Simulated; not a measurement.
The cost of calculations on Cd36Se35

The system is a supercell of composition Cd36Se35 with a charge of +2 per cell. A run at the HSE06 level (71 atoms, 1×1×1 shifted k mesh) finished in 58 s, on one NVIDIA H100 GPU and 4 threads of an AMD EPYC 7R13 (Zen 3).

Cell: 71 atoms, edges of 13.021, 13.021 and 14.156 Å, angles of 90°, 90° and 120°, 29.27 Å³ per atom. Single points with forces, computed with an electronic-structure code. Settings: a 1×1×1 shifted k mesh; no spin polarisation. Hardware for each run: one NVIDIA H100 GPU and 4 threads of an AMD EPYC 7R13 (Zen 3).

Method  Basis                         Gap (eV)  Largest force (eV/Å)  Wall time
r²SCAN  PAW (an earlier set), 500 eV  2.40      0.080                 5.0 s
HSE06   PAW (an earlier set), 420 eV  2.91      0.078                 58 s

No cost ratio is given, since the runs differ in settings.

Times are wall-clock times, each measured once on a shared host, where other jobs can slow it. Other jobs may have used the GPU too. The times of the program are those of a development build of December 2026. Gaps lie between the cell's highest filled and lowest empty level on the k mesh. The results hold for the settings shown, and need not be converged.
